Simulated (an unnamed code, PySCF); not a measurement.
# How long does CCSD(T) take for BBr2?

BBr2 has 3 atoms, and is taken here as neutral and with spin multiplicity 2. A run at the CCSD(T)/def2-SVP level (78 basis functions) finished in 4.8 s in the unnamed code, on 1 thread of an AMD EPYC 9R45 (Zen 5).

Neighbour distances: B–Br 1.88 Å. Single points, computed with the unnamed code. Settings: def2-SVP (78 functions); unrestricted. Each one ran with 1 thread of an AMD EPYC 9R45 (Zen 5).

| Method | Energy (hartree) | Correlation energy (hartree) | Wall time | Notes |
| --- | --- | --- | --- | --- |
| PBE | −5171.70092 | – | 1.0 s |  |
| r²SCAN | −5172.48465 | – | 2.2 s |  |
| HF | −5168.87507 | – | 0.78 s |  |
| B3LYP | −5172.56597 | – | 1.4 s |  |
| PBE0-D4 | −5171.88582 | – | 1.5 s |  |
| ωB97M-V | −5172.21342 | – | 5.4 s |  |
| B2PLYP | −5171.68486 | – | 1.9 s | 19 frozen orbitals |
| MP2 | −5169.39555 | −0.52049 | 1.0 s | 19 frozen orbitals |
| RPA@PBE | −5169.60803 | −0.76608 | 1.8 s | 19 frozen orbitals |
| CCSD(T) | −5169.41753 | −0.54246 | 4.8 s | 19 frozen orbitals |

No ratio to PBE is drawn for the higher levels, because of different settings or searches for a lower state. MP2 gives 96 % of the correlation energy of CCSD(T).

Neighbour distances: B–Br 1.88 Å. Single points, computed with PySCF 2.14.0. Settings: unrestricted; density fitting. Each one ran with 1 thread of an Intel Xeon at 2.5 GHz (Skylake/Cascade Lake).

| Method | Basis | Energy (hartree) | Correlation energy (hartree) | Dipole (D) | Notes |
| --- | --- | --- | --- | --- | --- |
| PBE-D4 | def2-TZVPP (127 functions) | −5172.35248 | – | 0.55 |  |
| r²SCAN-D4 | def2-TZVPP (127 functions) | −5173.11930 | – | 0.40 |  |
| PBE0-D4 | def2-TZVPP (127 functions) | −5172.53390 | – | 0.42 |  |
| B2PLYP | def2-TZVPP (127 functions) | −5172.29829 | – | – | 29 frozen orbitals |
| CCSD(T) | def2-SVP (78 functions) | −5169.20974 | −0.33489 | – | 29 frozen orbitals |

The CCSD(T)/def2-SVP (unnamed code) run was launched with `dft run run.yaml --threads 1 --pin off --max-ram 3480MiB --events-out events.jsonl --progress --plain --runs-dir runs`.

Each time is the wall time of a single run on a shared host, where other jobs can slow it. The unnamed code was a development build of December 2026, and later builds may differ in speed. Unless noted, its times include a search for a lower state from other starts. Results belong to these settings; their convergence is not shown here.
